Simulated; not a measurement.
# The cost of calculations on CH4SeSi2

CH4SeSi2 (SMILES C[SiH]=[Se+2]=[Si-2]) has 8 atoms, and is taken here as neutral and with spin multiplicity 1. A run at the r²SCAN-D4/def2-SVP level (102 basis functions) finished in 3.9 s, on 1 thread of an Intel Xeon Platinum 8375C (Ice Lake). Every run below took under ten seconds.

Neighbour distances: Si–Se 2.16 to 2.56 Å, Si–C 1.93 Å, Si–H 1.55 Å, C–H 1.09 Å. Single points, computed with an electronic-structure code. Each run used 1 thread of an Intel Xeon Platinum 8375C (Ice Lake).
- r²SCAN-D4 (def2-SVP, 102 functions; no search from other starts): 3.9 s; energy −3020.44116 hartree
- HF (STO-3G, 45 functions): 0.53 s; energy −2984.44104 hartree

No cost ratio is given, since the runs differ in settings.

The r²SCAN-D4/def2-SVP run was launched with `dft run input.yaml --threads 1 --pin off --max-ram 2610MiB --events-out events.jsonl --progress --plain --runs-dir runs`.

Each time is the wall time of a single run on a host shared with other jobs, which makes it rough. The program was a development build of December 2026, and later builds may differ in speed. Unless noted, its times include a search for a lower state from other starts. The results hold for the settings shown, and need not be converged.
